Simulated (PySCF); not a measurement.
# Timings for C2H7AlClFO: PBE, B3LYP and more

C2H7AlClFO (SMILES C[O+](CF)[AlH2-][Cl]) has 13 atoms, and is taken here as neutral and with spin multiplicity 1. An NMR calculation at the B3LYP/pcSseg-1 level (151 basis functions) finished in 13 s in PySCF, on 1 thread of an Arm Neoverse V2. Every run below took under a minute.

Neighbour distances include: Al–Cl 2.15 Å, Al–O 2.02 Å, C–F 1.35 Å, C–O 1.40 to 1.43 Å. NMR calculations, computed with PySCF 2.14.0 (with in-house routines). Settings: pcSseg-1 (151 functions); density fitting.

| Method | Mean C shielding (ppm) | Mean H shielding (ppm) | HOMO–LUMO gap (eV) | Wall time | Hardware |
| --- | --- | --- | --- | --- | --- |
| KT2 | 103.1 | 26.62 | 5.78 | 18 s | 1 thread, Arm Neoverse V2 |
| PBE | 98.1 | 26.63 | 5.87 | 17 s | 1 thread, Arm Neoverse V2 |
| B3LYP | 98.5 | 26.93 | 7.60 | 13 s | 1 thread, Arm Neoverse V2 |
| PBE0 | 104.7 | 26.81 | 8.01 | 13 s | 1 thread, Arm Neoverse V1 |

On like hardware and at like settings, B3LYP took about 0.72 times as long as PBE. A ratio under one can come from fewer iterations or a quieter host. No ratio to PBE is drawn for PBE0, since the runs differ in hardware.

Times are wall-clock times, each measured once on a host shared with other jobs, which makes it rough. Results belong to these settings; their convergence is not shown here.
